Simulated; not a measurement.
# Mg3ZnS4 at 2 levels of theory: results, times and hardware

The system is a periodic cell of composition Mg3ZnS4. A run at the HSE06 level (64 atoms, 1×1×1 shifted k mesh) took 48 s, on one NVIDIA H100 GPU and 4 threads of an AMD EPYC 7R13 (Zen 3). Every run below took under a minute.

Cell: 64 atoms, space group P1, edges of 11.154 Å, angles of 90°, 21.68 Å³ per atom. Single point with forces, populations and analysis of states, run with an electronic-structure code. Settings: plane waves to 420 eV with PAW; a 1×1×1 shifted k mesh; no spin polarisation; symmetry off. HSE06 took 48 s on one NVIDIA H100 GPU and 4 threads of an AMD EPYC 7R13 (Zen 3). Result: gap 4.92 eV, largest force 0.246 eV/Å.

Starting cell: 64 atoms, space group P1, edges of 11.155 Å, angles of 90°, 21.69 Å³ per atom. Relaxation of the atoms and part of the cell, computed with an electronic-structure code. Further output: populations. Settings: plane waves to 420 eV with PAW; a 1×1×1 shifted k mesh; no spin polarisation; symmetry off. PBEsol took 9.8 s on one NVIDIA H100 GPU and 4 threads of an AMD EPYC 7R13 (Zen 3). Result: relaxed volume 21.68 Å³/atom, gap 3.64 eV.

The HSE06 run was launched with `dft run in.yaml --threads 4 --pin off --max-ram 42750MiB --runs-dir r --events-out ev --progress --plain --backend cuda --devices 0, --max-vram 37GiB`.

Each time is the wall time of a single run on a host shared with other jobs, which makes it rough. Other jobs may have used the GPU too. The times of the program are those of a development build of December 2026. Gaps are read on the k mesh, which can miss the band edges. The results hold for the settings shown, and need not be converged.
